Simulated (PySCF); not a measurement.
# What TPSS and HSE06 cost for C6H5

C6H5 (SMILES C=C1C=[C]C=C1) has 11 atoms, and is taken here as neutral and with spin multiplicity 2. A run at the HSE06/def2-TZVP level (216 basis functions) took 20 s in PySCF, on 1 thread of an AMD EPYC 9R45 (Zen 5).

Neighbour distances: C–C 1.34 to 1.48 Å, C–H 1.09 Å. Single points, run with PySCF 2.14.0 (with in-house routines). Settings: def2-TZVP (216 functions); unrestricted; density fitting. Each run used 1 thread of an AMD EPYC 9R45 (Zen 5).
- TPSS-D3(BJ): 30 s; energy −231.64153 hartree, dipole 1.54 D
- BHandHLYP: 12 s; energy −231.43545 hartree, dipole 1.43 D
- HSE06: 20 s; energy −231.31826 hartree, dipole 1.51 D
- PBE0-D3(BJ): 11 s; energy −231.30597 hartree, dipole 1.51 D

No ratio to TPSS-D3(BJ) is drawn for BHandHLYP, HSE06 or PBE0-D3(BJ), since the runs differ in settings.

Each time is the wall time of a single run on a host shared with other jobs, which makes it rough. Results belong to these settings; their convergence is not shown here.
